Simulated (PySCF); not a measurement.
# How long does CAM-B3LYP take for Hg2S2?

Hg2S2 has 4 atoms, and is taken here as neutral and with spin multiplicity 1. A run at the CAM-B3LYP level (100 basis functions) finished in 5.3 s in PySCF, on 2 threads of an Arm Neoverse V2, building on an earlier run.

Neighbour distances: Hg–S 2.64 Å, S–S 2.30 Å. Single points with forces, run with PySCF 2.14.0. Settings: Hg def2-SVP with ECP60, S def2-SVP (100 functions); density fitting; started from an earlier run. Each one ran with 2 threads of an Arm Neoverse V2.

| Method | Energy (hartree) | HOMO–LUMO gap (eV) | Wall time |
| --- | --- | --- | --- |
| revPBE | −1102.99570 | – | 34 s |
| HF | −1099.77379 | 5.60 | 2.3 s |
| CAM-B3LYP | −1102.98770 | 3.44 | 5.3 s |
| TPSSh | −1103.01872 | 0.60 | 5.2 s |

No ratio to revPBE is drawn for CAM-B3LYP or TPSSh, because of a start from an earlier run.

The CAM-B3LYP run was launched with `OMP_NUM_THREADS=2 python run.py`.

Times are wall-clock times, each measured once on a shared host, where other jobs can slow it. The results hold for the settings shown, and need not be converged.
